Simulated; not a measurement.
# Timings for LaO3: PBE and r²SCAN

The system is a periodic cell of composition LaO3. A run at the r²SCAN level (8 atoms, 8×8×6 k mesh) finished in 60 s, on 1 thread of an Intel Xeon Platinum 8375C (Ice Lake). Every run below took under five minutes.

Cell: 8 atoms, edges of 4.252, 4.133 and 6.378 Å, angles of 90°, 90.1° and 90°, 14.01 Å³ per atom. Single points with forces and stress, run with an electronic-structure code. Settings: an 8×8×6 k mesh; no spin polarisation. Each one ran with 1 thread of an Intel Xeon Platinum 8375C (Ice Lake).
- PBE (plane waves to 420 eV with PAW; also bands on a path, DOS, Bader charges and populations): 2.2 min; no gap, pressure 0.0 GPa, largest force 0.009 eV/Å
- r²SCAN (plane waves to 500 eV with PAW): 60 s; no gap, pressure −2.6 GPa, largest force 0.348 eV/Å

No cost ratio is given, since the runs differ in settings.

The r²SCAN run was launched with `dft run input.yaml --threads 1 --pin off --max-ram 2560MiB --backend cpu --events-out ev --progress --plain --runs-dir out`.

Times are wall-clock times, each measured once on a shared host, where other jobs can slow it. The times of the program are those of a development build of December 2026. The results hold for the settings shown, and need not be converged.
